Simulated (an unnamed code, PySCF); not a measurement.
# How long does CCSD(T) take for C4H7OP?

C4H7OP (SMILES CC#C[PH](C)=O) has 13 atoms, and is taken here as neutral and with spin multiplicity 1. A run at the CCSD(T)/def2-SVP level (123 basis functions) finished in 17 s in the unnamed code, on 2 threads of an Intel Xeon at 2.7 GHz.

Neighbour distances include: P–O 1.50 Å, C–P 1.77 to 1.82 Å, C–C 1.22 to 1.45 Å, P–H 1.43 Å. Single points, computed with the unnamed code. Hardware for each run: 2 threads of an Intel Xeon at 2.7 GHz.

| Method | Basis | Energy (hartree) | Correlation energy (hartree) | Wall time | Notes |
| --- | --- | --- | --- | --- | --- |
| MP2 | def2-TZVPP (295 functions) | −572.27320 | −1.04340 | 12 s | 10 frozen orbitals |
| CCSD(T) | def2-SVP (123 functions) | −571.74191 | −0.92244 | 17 s | 10 frozen orbitals |

No cost ratio is given, since the runs differ in settings.

Another geometry was used too. Neighbour distances include: P–O 1.49 Å, C–P 1.77 to 1.81 Å, C–C 1.22 to 1.45 Å, P–H 1.43 Å. Single points, run with PySCF 2.14.0 (with in-house routines). Settings: density fitting. Each one ran with 1 thread of an Arm Neoverse V2.

| Method | Basis | Energy (hartree) | HOMO–LUMO gap (eV) | Dipole (D) | Notes |
| --- | --- | --- | --- | --- | --- |
| M06-L | 6-311+G** (182 functions) | −573.22786 | 6.04 | 6.32 | continuum solvent, dimethylsulfoxide |
| M06-2X | def2-TZVP (234 functions) | −573.18221 | 9.86 | 6.44 | continuum solvent, methanol |

The CCSD(T)/def2-SVP run was launched with `dft run input.yaml --threads 2 --pin off --max-ram 4350MiB --events-out events.jsonl --progress --plain --runs-dir runs`.

Times are wall-clock times, each measured once on a shared host, where other jobs can slow it. The unnamed code was a development build of December 2026, and later builds may differ in speed. Unless noted, its times include a search for a lower state from other starts. The results hold for the settings shown, and need not be converged.
